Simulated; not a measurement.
CAlOSi at 2 levels of theory: results, times and hardware

CAlOSi (SMILES [Si]=[C]1[O][Al+]1) has 4 atoms, and is taken here with a charge of +1 and with spin multiplicity 3, which need not be its ground state. A run at the r²SCAN-D4/def2-SVP level (64 basis functions) needed 4.5 s, on 1 thread of an AMD EPYC 7R43 (Zen 3).

Neighbour distances: Al–O 1.80 Å, Si–C 1.84 Å, Al–C 2.04 Å, C–O 1.31 Å. Single points, run with an electronic-structure code. Settings: unrestricted. Each one ran with 1 thread of an AMD EPYC 7R43 (Zen 3).

Method     Basis                    Energy (hartree)  Wall time  Notes
r²SCAN-D4  def2-SVP (64 functions)  −644.48362        4.5 s      no search from other starts
HF         STO-3G (28 functions)    −635.60827        1.4 s

No cost ratio is given, since the runs differ in settings. ⟨S²⟩ of the unrestricted determinant reaches 2.17, against 2.00 for a pure spin state.

The r²SCAN-D4/def2-SVP run was launched with:
    dft run input.yaml --threads 1 --pin off --max-ram 2610MiB --events-out events.jsonl --progress --plain --runs-dir runs

Each time is the wall time of a single run on a shared host, where other jobs can slow it. The times of the program are those of a development build of December 2026. Unless noted, its times include a search for a lower state from other starts. Results belong to these settings; their convergence is not shown here.
